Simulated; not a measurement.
# LiCd48Se48: results and run times by method

The system is a supercell of composition LiCd48Se48 with a charge of +1 per cell. A run at the HSE06 level (97 atoms, 1×1×1 shifted k mesh) needed 4.5 min, on one NVIDIA GB300 GPU and 8 threads of an Arm Neoverse V2. Every run below took under five minutes.

Cell: 97 atoms, edges of 12.907, 14.903 and 14.042 Å, angles of 90°, 27.84 Å³ per atom. Single point with forces, populations and analysis of states, computed with an electronic-structure code. Settings: plane waves to 420 eV with PAW; a 1×1×1 shifted k mesh; no spin polarisation; symmetry off. HSE06 took 4.5 min on one NVIDIA GB300 GPU and 8 threads of an Arm Neoverse V2. Result: gap 2.55 eV, largest force 0.114 eV/Å.

Starting cell: 97 atoms, edges of 12.907, 14.903 and 14.042 Å, angles of 90°, 27.84 Å³ per atom. Its atoms' positions may differ from those above. Relaxation of the atoms, computed with an electronic-structure code. Further output: populations. Settings: plane waves to 420 eV with PAW; a 1×1×1 shifted k mesh; no spin polarisation; symmetry off. PBEsol took 16 s on one NVIDIA GB300 GPU and 8 threads of an Arm Neoverse V2. Result: gap 1.59 eV.

The HSE06 run was launched with `dft run in.yaml --threads 8 --pin off --max-ram 118750MiB --runs-dir r --events-out ev --progress --plain --backend cuda --devices 0,`.

Times are wall-clock times, each measured once on a host shared with other jobs, which makes it rough. Other jobs may have used the GPU too. The times of the program are those of a development build of December 2026. Gaps lie between the cell's highest filled and lowest empty level on the k mesh. The results hold for the settings shown, and need not be converged.
